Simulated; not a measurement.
# How long does CCSDT(Q) take for CH3Co?

CH3Co has 5 atoms, and is taken here as neutral and with spin multiplicity 1. A run at the CCSDT(Q)/def2-SVP level (60 basis functions) needed 4.3 min, on 1 thread of an Arm Neoverse V1. Every run below took under five minutes.

Neighbour distances: Co–C 1.89 Å, C–H 1.09 to 1.10 Å. Single points, computed with an electronic-structure code. Settings: def2-SVP (60 functions). Hardware for each run: 1 thread of an Arm Neoverse V1.

| Method | Energy (hartree) | Correlation energy (hartree) | Wall time | Notes |
| --- | --- | --- | --- | --- |
| PBE | −1422.08244 | – | 47 s | unrestricted |
| r²SCAN | −1422.33178 | – | 2.3 min | unrestricted |
| HF | −1420.68346 | – | 21 s | unrestricted |
| B3LYP | −1422.42494 | – | 41 s | unrestricted |
| PBE0 | −1422.09331 | – | 51 s | unrestricted |
| ωB97M-V | −1422.26567 | – | 3.9 min | unrestricted |
| B2PLYP | −1422.00421 | – | 97 s | 10 frozen orbitals; unrestricted |
| RPA@PBE | −1421.23892 | −0.62268 | 69 s | 10 frozen orbitals; unrestricted |
| CCSD(T) | −1421.01965 | −0.43480 | 71 s | 10 frozen orbitals |
| CCSDT(Q) | −1421.02819 | −0.44333 | 4.3 min | 10 frozen orbitals |

At the same numerical settings on the same kind of machine, CCSDT(Q) took about 3.6 times as long as CCSD(T). ⟨S²⟩ of the unrestricted determinant reaches 1.92, against 0.00 for a pure spin state. CCSDT(Q) lies 8.54 millihartree below CCSD(T).

The CCSDT(Q) run was launched with `dft run in.yaml --threads 1 --pin off --events-out ev --progress --plain --max-ram 2393MiB`.

Each time is the wall time of a single run on a host shared with other jobs, which makes it rough. The program was a development build of December 2026, and later builds may differ in speed. Unless noted, its times include a search for a lower state from other starts. Results belong to these settings; their convergence is not shown here.
